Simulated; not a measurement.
# CH2BNTe at 11 levels of theory: results, times and hardware

CH2BNTe has 6 atoms, and is taken here as neutral and with spin multiplicity 1. A run at the CCSD(T)/def2-TZVPP level (171 basis functions) took 77 s, on 2 threads of an Arm Neoverse V1. Every run below took under five minutes.

Neighbour distances include: C–Te 2.16 Å, B–Te 2.21 Å, C–N 1.28 Å, B–N 1.44 Å. Single points, run with an electronic-structure code. Settings: core potential. Hardware for each run: 2 threads of an Arm Neoverse V1.

| Method | Basis | Energy (hartree) | Correlation energy (hartree) | HOMO–LUMO gap (eV) | Dipole (D) | Wall time | Notes |
| --- | --- | --- | --- | --- | --- | --- | --- |
| LDA | def2-TZVPP (171 functions) | −385.47445 | – | 2.43 | – | 1.3 s |  |
| BLYP-D4 | def2-TZVPP (171 functions) | −386.86119 | – | 2.49 | – | 2.3 s |  |
| B97M-V | def2-TZVPP (171 functions) | −386.93042 | – | 2.99 | – | 11 s |  |
| r²SCAN-D4 | def2-TZVPP (171 functions) | −386.97491 | – | 2.89 | 1.20 | 6.0 s | also forces |
| HSE06-D4 | def2-TZVPP (171 functions) | −386.79906 | – | 3.66 | – | 3.3 s |  |
| PBE0-D4 | def2-TZVPP (171 functions) | −386.80732 | – | 4.43 | – | 3.1 s |  |
| ωB97X-V | def2-TZVPP (171 functions) | −386.88221 | – | 8.71 | – | 8.5 s |  |
| PBE-QIDH | def2-TZVPP (171 functions) | −386.61746 | – | – | – | 6.5 s | 7 frozen orbitals |
| MP2 | def2-QZVPP (313 functions) | −386.27274 | −1.10312 | – | – | 17 s | 7 frozen orbitals |
| RPA@PBE | def2-TZVPP (171 functions) | −386.42086 | −1.30637 | – | – | 7.0 s | 7 frozen orbitals |
| CCSD(T) | def2-TZVPP (171 functions) | −386.09800 | −0.93542 | – | – | 77 s | 7 frozen orbitals |

With matching settings and hardware, PBE-QIDH/def2-TZVPP took about 5.0 times as long as LDA/def2-TZVPP, RPA@PBE/def2-TZVPP about 5.4 times and CCSD(T)/def2-TZVPP about 59 times. No ratio to LDA/def2-TZVPP is drawn for r²SCAN-D4/def2-TZVPP or MP2/def2-QZVPP, since the runs differ in settings.

The CCSD(T)/def2-TZVPP run was launched with `dft run in.yaml --threads 2 --pin off --events-out ev --progress --plain --max-ram 4352MiB`.

Times are wall-clock times, each measured once on a host shared with other jobs, which makes it rough. The times of the program are those of a development build of December 2026. Unless noted, its times include a search for a lower state from other starts. The results hold for the settings shown, and need not be converged.
